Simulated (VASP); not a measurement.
# NaBaSe: results and run times by method

The system is a crystal of composition NaBaSe. A run at the HSE06 level (9 atoms, 2×2×2 k mesh) took 15 min in VASP, with 1 MPI rank on an Intel Xeon.

Cell: 9 atoms, space group P-62m, edges of 8.297, 8.297 and 4.886 Å, angles of 90°, 90° and 60°, 32.37 Å³ per atom. Single points with forces and stress, run with VASP 6.6.1. Settings: no spin polarisation. Each one ran with 1 MPI rank on an Intel Xeon.

| Method | Basis | k mesh | Gap (eV) | Pressure (GPa) | Largest force (eV/Å) | Wall time | Notes |
| --- | --- | --- | --- | --- | --- | --- | --- |
| PBE | PAW (Ba_sv, Na_pv, Se), 500 eV | 3×3×4 | none | −0.2 | 0.027 | 2.0 min |  |
| HSE06 | PAW (Ba_sv, Na_pv, Se), 400 eV | 2×2×2 | none | −1.1 | 0.045 | 15 min | PRECFOCK = Fast |

No ratio is drawn from the two times, since the runs differ in settings. The time of HSE06 includes a first step with PBE, which took 48 s.

Each step of the HSE06 run was launched with `mpirun -np 1 vasp_std > vasp.out`.

Times are wall-clock times, each measured once on a host shared with other jobs, which makes it rough. The 2×2×2 mesh is coarse, and a denser one would cost more. Results belong to these settings; their convergence is not shown here.
